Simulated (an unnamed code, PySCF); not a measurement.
# What r²SCAN and CCSD(T) cost for C2H12Si4

C2H12Si4 (SMILES C[SiH]1[SiH2]C[SiH2][SiH2]1) has 18 atoms, and is taken here as neutral and with spin multiplicity 1. A run at the CCSD(T)/def2-SVP level (160 basis functions) finished in 25 s in the unnamed code, on 4 threads of an Arm Neoverse V1.

Neighbour distances: Si–Si 2.38 Å, Si–C 1.90 to 1.91 Å, Si–H 1.50 Å, C–H 1.10 to 1.11 Å. Single points, run with the unnamed code. Each one ran with 4 threads of an Arm Neoverse V1.
- MP2 (def2-TZVPP, 398 functions; 22 frozen orbitals): 13 s; energy −1239.38963 hartree, correlation energy −0.84625 hartree
- CCSD(T) (def2-SVP, 160 functions; 22 frozen orbitals): 25 s; energy −1238.85490 hartree, correlation energy −0.80609 hartree

No ratio is drawn from the two times, since the runs differ in settings.

Another geometry was used too. Neighbour distances: Si–Si 2.33 to 2.35 Å, Si–C 1.91 Å, Si–H 1.47 to 1.48 Å, C–H 1.09 Å. NMR calculation with field gradients and fields on a grid, computed with PySCF 2.14.0 (with in-house routines). Settings: pcSseg-1 (190 functions); density fitting; PBE0. Result: mean C shielding 195.7 ppm, mean H shielding 29.36 ppm, HOMO–LUMO gap 6.68 eV.

Neighbour distances: Si–Si 2.33 to 2.35 Å, Si–C 1.91 Å, Si–H 1.47 to 1.48 Å, C–H 1.09 Å. Single point, run with the unnamed code. Settings: def2-SVP (160 functions); no search from other starts. r²SCAN-D4 took 2.6 s on 4 threads of an Arm Neoverse V1. Result: energy −1240.84512 hartree.

The CCSD(T)/def2-SVP run was launched with `dft run input.yaml --threads 4 --pin off --max-ram 7830MiB --events-out events.jsonl --progress --plain --runs-dir runs`.

Times are wall-clock times, each measured once on a host shared with other jobs, which makes it rough. The unnamed code was a development build of December 2026, and later builds may differ in speed. Unless noted, its times include a search for a lower state from other starts. Results belong to these settings; their convergence is not shown here.
